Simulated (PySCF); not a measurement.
# C5H11BO2: results and run times by method

C5H11BO2 (SMILES COC1CCB(O)C1) has 19 atoms, and is taken here as neutral and with spin multiplicity 1. An NMR calculation at the PBE0/pcSseg-1 level (191 basis functions) took 24 s in PySCF, on 1 thread of an Arm Neoverse V2. Every run below took under a minute.

Neighbour distances include: C–O 1.40 to 1.42 Å, B–O 1.33 Å, C–C 1.54 Å, B–C 1.59 to 1.60 Å. NMR calculation, computed with PySCF 2.14.0 (with in-house routines). Settings: pcSseg-1 (191 functions); density fitting. PBE0 took 24 s on 1 thread of an Arm Neoverse V2. Result: mean C shielding 142.2 ppm, mean H shielding 29.26 ppm, HOMO–LUMO gap 7.76 eV.

Another geometry was used too. Neighbour distances include: C–O 1.41 to 1.42 Å, B–O 1.35 Å, C–C 1.54 to 1.55 Å, B–C 1.58 to 1.59 Å. Single point, run with PySCF 2.14.0 (with in-house routines). Settings: 6-31+G* (166 functions); density fitting. TPSS took 28 s on 1 thread of an Arm Neoverse V2. Result: energy −372.55580 hartree, HOMO–LUMO gap 5.07 eV, dipole 2.24 D.

Times are wall-clock times, each measured once on a shared host, where other jobs can slow it. Results belong to these settings; their convergence is not shown here.
